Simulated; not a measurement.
# How long does r²SCAN take for LuAg2In?

The system is a crystal of composition LuAg2In. A relaxation of cell and atoms at the r²SCAN level (4 atoms, 12×12×12 k mesh) needed 2.6 min, on 1 thread of an Arm Neoverse V1. Every run below took under five minutes.

Starting cell: 4 atoms, space group Fm-3m, edges of 4.848 Å, angles of 60°, 20.15 Å³ per atom. Relaxations of cell and atoms, computed with an electronic-structure code. Settings: a 12×12×12 k mesh; no spin polarisation. Hardware for each run: 1 thread of an Arm Neoverse V1.

| Method | Basis | Relaxed volume (Å³/atom) | Gap (eV) | Wall time |
| --- | --- | --- | --- | --- |
| PBE | PAW, 420 eV | 20.82 | none | 1.9 min |
| r²SCAN | PAW, 500 eV | 20.17 | none | 2.6 min |

No ratio is drawn from the two times, since the runs differ in settings.

The r²SCAN run was launched with `dft run input.yaml --threads 1 --pin off --max-ram 2560MiB --backend cpu --events-out ev --progress --plain --runs-dir out`.

Times are wall-clock times, each measured once on a host shared with other jobs, which makes it rough. The times of the program are those of a development build of December 2026. The results hold for the settings shown, and need not be converged.
